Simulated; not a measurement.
# The cost of calculations on CH2AlGaN

CH2AlGaN has 6 atoms, and is taken here as neutral and with spin multiplicity 2. A run at the CCSD(T)/def2-SVP level (88 basis functions) needed 13 s, on 2 threads of an Intel Xeon Platinum 8259CL (Cascade Lake). Every run below took under a minute.

Neighbour distances include: Ga–Al 2.84 Å, Ga–C 2.45 Å, Al–N 1.90 Å, C–N 1.20 Å. Single points, run with an electronic-structure code. Settings: unrestricted. Hardware for each run: 2 threads of an Intel Xeon Platinum 8259CL (Cascade Lake).

| Method | Basis | Energy (hartree) | Correlation energy (hartree) | Dipole (D) | Wall time | Notes |
| --- | --- | --- | --- | --- | --- | --- |
| PBE0 | def2-TZVPD (189 functions) | −2260.87197 | – | 2.09 | 9.6 s | also forces |
| MP2 | def2-TZVPP (180 functions) | −2259.28578 | −0.60415 | – | 9.9 s | 16 frozen orbitals |
| CCSD(T) | def2-SVP (88 functions) | −2258.79981 | −0.56618 | – | 13 s | 16 frozen orbitals |

No ratio to PBE0/def2-TZVPD is drawn for MP2/def2-TZVPP or CCSD(T)/def2-SVP, since the runs differ in settings.

Another geometry was used too. Neighbour distances include: Ga–Al 2.91 Å, Ga–C 2.22 Å, Al–N 1.85 Å, C–N 1.21 Å. Single point, computed with an electronic-structure code. Settings: def2-SVP (88 functions); unrestricted; no search from other starts. r²SCAN-D4 took 2.8 s on 2 threads of an Intel Xeon Platinum 8259CL (Cascade Lake). Result: energy −2260.81108 hartree.

The CCSD(T)/def2-SVP run was launched with `dft run input.yaml --threads 2 --pin off --max-ram 4350MiB --events-out events.jsonl --progress --plain --runs-dir runs`.

Times are wall-clock times, each measured once on a host shared with other jobs, which makes it rough. The program was a development build of December 2026, and later builds may differ in speed. Unless noted, its times include a search for a lower state from other starts. The results hold for the settings shown, and need not be converged.
